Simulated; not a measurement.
# Timings for Hf2Cu: PBE and r²SCAN

The system is a crystal of composition Hf2Cu. A relaxation of cell and atoms at the r²SCAN level (3 atoms, 6×6×4 k mesh) finished in 2.3 min, on 1 thread of an Arm Neoverse V2. Every run below took under five minutes.

Starting cell: 3 atoms, space group P6/mmm, edges of 3.870, 3.870 and 4.179 Å, angles of 90°, 90° and 120°, 18.07 Å³ per atom. Relaxations of cell and atoms, computed with an electronic-structure code. Settings: a 6×6×4 k mesh; no spin polarisation. Each run used 1 thread of an Arm Neoverse V2.

| Method | Basis | Relaxed volume (Å³/atom) | Gap (eV) | Wall time |
| --- | --- | --- | --- | --- |
| PBE | PAW, 420 eV | 18.78 | none | 61 s |
| r²SCAN | PAW, 500 eV | 18.05 | none | 2.3 min |

No ratio is drawn from the two times, since the runs differ in settings.

The r²SCAN run was launched with `dft run input.yaml --threads 1 --pin off --max-ram 3072MiB --backend cpu --events-out ev --progress --plain --runs-dir out`.

Each time is the wall time of a single run on a host shared with other jobs, which makes it rough. The program was a development build of December 2026, and later builds may differ in speed. The results hold for the settings shown, and need not be converged.
